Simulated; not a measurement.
# What PBE and CCSD(T) cost for CH4OSi2

CH4OSi2 has 8 atoms, and is taken here as neutral and with spin multiplicity 1. A run at the CCSD(T)/def2-TZVPP level (202 basis functions) needed 18 s, on 2 threads of an AMD EPYC 9R45 (Zen 5).

Neighbour distances include: Si–Si 2.42 Å, Si–O 1.65 Å, Si–C 1.72 Å, Si–H 1.49 Å. Single points, computed with an electronic-structure code. Settings: def2-TZVPP (202 functions). Each run used 2 threads of an AMD EPYC 9R45 (Zen 5).
- PBE-D4: 0.95 s; energy −694.31745 hartree
- r²SCAN-D4: 1.4 s; energy −694.62104 hartree
- B3LYP-D4: 1.1 s; energy −694.79434 hartree
- PBE0-D4: 1.1 s; energy −694.36675 hartree, HOMO–LUMO gap 3.69 eV
- ωB97M-V: 3.1 s; energy −694.65398 hartree
- CCSD(T) (12 frozen orbitals): 18 s; energy −693.62792 hartree, correlation energy −0.69619 hartree

On like hardware and at like settings, ωB97M-V took about 2.2 times as long as r²SCAN-D4, and CCSD(T) about 12 times.

The CCSD(T) run was launched with `dft run in.yaml --threads 2 --pin off --events-out ev --progress --plain --max-ram 4352MiB`.

Each time is the wall time of a single run on a shared host, where other jobs can slow it. The times of the program are those of a development build of December 2026. Unless noted, its times include a search for a lower state from other starts. The results hold for the settings shown, and need not be converged.
